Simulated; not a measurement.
# How long does CCSD(T) take for Si2HClF2?

Si2HClF2 (SMILES F[Si][SiH](F)Cl) has 6 atoms, and is taken here as neutral and with spin multiplicity 1. A run at the CCSD(T)/def2-SVP level (87 basis functions) needed 15 s, on 1 thread of an AMD EPYC (Zen 3).

Neighbour distances: Si–Cl 2.16 Å, Si–Si 2.39 Å, Si–F 1.62 to 1.64 Å, Si–H 1.49 Å. Single points, computed with an electronic-structure code. Hardware for each run: 1 thread of an AMD EPYC (Zen 3).

| Method | Basis | Energy (hartree) | Correlation energy (hartree) | Wall time | Notes |
| --- | --- | --- | --- | --- | --- |
| MP2 | def2-TZVPP (202 functions) | −1237.96694 | −0.90314 | 21 s | 17 frozen orbitals |
| CCSD(T) | def2-SVP (87 functions) | −1237.15756 | −0.72563 | 15 s | 17 frozen orbitals |

No ratio is drawn from the two times, since the runs differ in settings.

Another geometry was used too. Neighbour distances: Si–Cl 2.07 Å, Si–Si 2.29 Å, Si–F 1.63 to 1.64 Å, Si–H 1.47 Å. Single point, run with an electronic-structure code. Settings: def2-SVP (87 functions); no search from other starts. r²SCAN-D4 took 6.9 s on 1 thread of an AMD EPYC (Zen 3). Result: energy −1238.91396 hartree, HOMO–LUMO gap 2.06 eV.

The CCSD(T)/def2-SVP run was launched with `dft run input.yaml --threads 1 --pin off --max-ram 2610MiB --events-out events.jsonl --progress --plain --runs-dir runs`.

Each time is the wall time of a single run on a host shared with other jobs, which makes it rough. The program was a development build of December 2026, and later builds may differ in speed. Unless noted, its times include a search for a lower state from other starts. Results belong to these settings; their convergence is not shown here.
